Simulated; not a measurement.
How long does PBE0 take for C6H7F3?

C6H7F3 (SMILES C=C1CCC1C(F)(F)F) has 16 atoms, and is taken here as neutral and with spin multiplicity 3, which need not be its ground state. A run at the PBE0/def2-SVPD level (245 basis functions) took 9.0 s, on 4 threads of an Arm Neoverse V2. Every run below took under ten seconds.

Neighbour distances: C–F 1.34 Å, C–C 1.33 to 1.55 Å, C–H 1.09 to 1.10 Å. Single point, computed with an electronic-structure code. Settings: def2-SVPD (245 functions); unrestricted. PBE0 took 9.0 s on 4 threads of an Arm Neoverse V2. Result: energy −531.27677 hartree.

Another geometry was used too. Neighbour distances: C–F 1.34 to 1.35 Å, C–C 1.31 to 1.54 Å, C–H 1.08 to 1.09 Å. Single point, computed with an electronic-structure code. Settings: def2-SVP (161 functions); unrestricted; no search from other starts. r²SCAN-D4 took 4.2 s on 4 threads of an Arm Neoverse V2. Result: energy −531.53690 hartree.

The PBE0/def2-SVPD run was launched with:
    dft run input.yaml --threads 4 --pin off --max-ram 7830MiB --events-out events.jsonl --progress --plain --runs-dir runs

Each time is the wall time of a single run on a shared host, where other jobs can slow it. The times of the program are those of a development build of December 2026. Unless noted, its times include a search for a lower state from other starts. The results hold for the settings shown, and need not be converged.
